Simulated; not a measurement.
# The cost of calculations on C6H12O4Si

C6H12O4Si has 23 atoms, and is taken here with a charge of +1 and with spin multiplicity 2. A run at the PBE0-D4/def2-TZVP level (419 basis functions) needed 50 s, on 4 threads of an Arm Neoverse V2. Every run below took under five minutes.

Neighbour distances include: Si–O 1.71 Å, Si–C 1.85 Å, C–O 1.21 to 1.35 Å, C–C 1.50 Å. Single points, computed with an electronic-structure code. Settings: def2-TZVP (419 functions); unrestricted; no search from other starts. Each run used 4 threads of an Arm Neoverse V2.

| Method | Energy (hartree) | Wall time | Notes |
| --- | --- | --- | --- |
| PBE-D4 | −825.56039 | 15 s | started from an earlier run |
| PBE0-D4 | −825.58467 | 50 s |  |
| r²SCANh-D4 | −825.97096 | 63 s | started from an earlier run |

No ratio to PBE-D4 is drawn for PBE0-D4 or r²SCANh-D4, because of different settings or a start from an earlier run.

The PBE0-D4 run was launched with `dft run in.yaml --threads 4 --pin off --events-out ev --progress --plain --max-ram 6963MiB`.

Times are wall-clock times, each measured once on a shared host, where other jobs can slow it. The program was a development build of December 2026, and later builds may differ in speed. Results belong to these settings; their convergence is not shown here.
